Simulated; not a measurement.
C5H15GaO: results and run times by method

C5H15GaO has 22 atoms, and is taken here as neutral and with spin multiplicity 1. A run at the CCSD(T)/def2-TZVPP level took 19 s, on one NVIDIA H100 GPU and 4 threads of an AMD EPYC 7R13 (Zen 3).

Neighbour distances: Ga–O 2.20 Å, Ga–C 1.99 Å, C–O 1.41 Å, C–H 1.10 Å. Single points, computed with an electronic-structure code. Settings: def2-TZVPP. Hardware for each run: one NVIDIA H100 GPU and 4 threads of an AMD EPYC 7R13 (Zen 3).

Method     Energy (hartree)  Dipole (D)  Wall time  Notes
PBE-D4     −2199.09281       3.45        2.0 s      also forces
r²SCAN-D4  −2199.57523       3.53        2.1 s      also forces
B3LYP-D4   −2199.84255       3.60        1.9 s      also forces
PBE0-D4    −2199.17315       3.56        2.0 s      also forces
ωB97M-V    −2199.48673       3.59        3.8 s      also forces
PBE-QIDH   −2198.79168       –           2.3 s
MP2        −2197.67344       –           2.2 s
CCSD(T)    −2197.79646       –           19 s

No ratio to PBE-D4 is drawn for the higher levels, because of different settings or a GPU on a shared host.

Times are wall-clock times, each measured once on a host shared with other jobs, which makes it rough. Other jobs may have used the GPU too. The times of the program are those of a development build of December 2026. Unless noted, its times include a search for a lower state from other starts. Results belong to these settings; their convergence is not shown here.
